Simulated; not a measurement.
Timings for GaGeNH3F: PBE0, CCSD(T) and more

GaGeNH3F (SMILES [NH2+]1[Ga-2]2[F+][GeH]12) has 7 atoms, and is taken here as neutral and with spin multiplicity 1. A run at the CCSD(T)/def2-SVP level (107 basis functions) needed 6.9 s, on 2 threads of an Intel Xeon 6975P-C (Granite Rapids). Every run below took under ten seconds.

Neighbour distances include: Ga–Ge 2.79 Å, Ge–F 1.91 Å, Ga–F 2.16 Å, Ge–N 2.00 Å. Single points, run with an electronic-structure code. Each run used 2 threads of an Intel Xeon 6975P-C (Granite Rapids).

Method   Basis                       Energy (hartree)  Correlation energy (hartree)  HOMO–LUMO gap (eV)  Dipole (D)  Wall time  Notes
PBE0     def2-TZVPD (212 functions)  −4157.72798       –                             5.49                2.79        5.1 s      also forces
MP2      def2-TZVPP (200 functions)  −4155.31218       −0.93004                      –                   –           3.6 s      20 frozen orbitals
CCSD(T)  def2-SVP (107 functions)    −4154.49334       −0.81822                      –                   –           6.9 s      20 frozen orbitals

No ratio to PBE0/def2-TZVPD is drawn for MP2/def2-TZVPP or CCSD(T)/def2-SVP, since the runs differ in settings.

The CCSD(T)/def2-SVP run was launched with:
    dft run input.yaml --threads 2 --pin off --max-ram 4350MiB --events-out events.jsonl --progress --plain --runs-dir runs

Each time is the wall time of a single run on a host shared with other jobs, which makes it rough. The program was a development build of December 2026, and later builds may differ in speed. Unless noted, its times include a search for a lower state from other starts. The results hold for the settings shown, and need not be converged.
